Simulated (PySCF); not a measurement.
# The cost of calculations on C5H5F3S

C5H5F3S (SMILES C=CC=CSC(F)(F)F) has 14 atoms, and is taken here as neutral and with spin multiplicity 1. An NMR calculation at the PBE0/pcSseg-1 level (185 basis functions) finished in 21 s in PySCF, on 1 thread of an AMD EPYC 9R45 (Zen 5).

Neighbour distances: C–S 1.76 to 1.83 Å, C–F 1.33 to 1.34 Å, C–C 1.33 to 1.44 Å, C–H 1.08 Å. NMR calculations with field gradients, run with PySCF 2.14.0 (with in-house routines). Settings: density fitting. Each one ran with 1 thread of an AMD EPYC 9R45 (Zen 5).
- KT3 (ANO-RCC-VDZP, 155 functions; also a triplet excitation): 79 s; mean C shielding 65.7 ppm, mean H shielding 26.01 ppm, HOMO–LUMO gap 3.62 eV
- PBE0 (pcSseg-1, 185 functions; also fields on a grid): 21 s; mean C shielding 52.3 ppm, mean H shielding 25.71 ppm, HOMO–LUMO gap 5.43 eV

No cost ratio is given, since the runs differ in settings.

Times are wall-clock times, each measured once on a host shared with other jobs, which makes it rough. The results hold for the settings shown, and need not be converged.
